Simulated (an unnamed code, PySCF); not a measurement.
# CH11ClSi4 at 4 levels of theory: results, times and hardware

CH11ClSi4 (SMILES C[SiH]([SiH3])[SiH2][SiH2]Cl) has 17 atoms, and is taken here as neutral and with spin multiplicity 1. A run at the CCSD(T)/def2-SVP level (159 basis functions) finished in 14 s in the unnamed code, on 4 threads of an Intel Xeon Platinum 8375C (Ice Lake).

Neighbour distances include: Si–Cl 2.09 Å, Si–Si 2.34 to 2.35 Å, Si–C 1.89 Å, Si–H 1.49 to 1.50 Å. Single points, computed with the unnamed code. Each run used 4 threads of an Intel Xeon Platinum 8375C (Ice Lake).
- MP2 (def2-TZVPP, 395 functions; 26 frozen orbitals): 9.0 s; energy −1660.49927 hartree, correlation energy −0.87149 hartree
- CCSD(T) (def2-SVP, 159 functions; 26 frozen orbitals): 14 s; energy −1659.82318 hartree, correlation energy −0.80692 hartree

No ratio is drawn from the two times, since the runs differ in settings.

Another geometry was used too. Neighbour distances include: Si–Cl 2.04 Å, Si–Si 2.32 to 2.34 Å, Si–C 1.91 Å, Si–H 1.46 to 1.48 Å. NMR calculation with field gradients and fields on a grid, computed with PySCF 2.14.0 (with in-house routines). Settings: pcSseg-1 (192 functions); density fitting; PBE0. Result: mean C shielding 192.9 ppm, mean H shielding 28.59 ppm, HOMO–LUMO gap 7.19 eV.

Neighbour distances include: Si–Cl 2.04 Å, Si–Si 2.32 to 2.34 Å, Si–C 1.91 Å, Si–H 1.46 to 1.48 Å. Single point, run with the unnamed code. Settings: def2-SVP (159 functions); no search from other starts. r²SCAN-D4 took 1.6 s on 4 threads of an Intel Xeon Platinum 8375C (Ice Lake). Result: energy −1662.24237 hartree.

The CCSD(T)/def2-SVP run was launched with `dft run input.yaml --threads 4 --pin off --max-ram 7830MiB --events-out events.jsonl --progress --plain --runs-dir runs`.

Each time is the wall time of a single run on a shared host, where other jobs can slow it. The unnamed code was a development build of December 2026, and later builds may differ in speed. Unless noted, its times include a search for a lower state from other starts. Results belong to these settings; their convergence is not shown here.
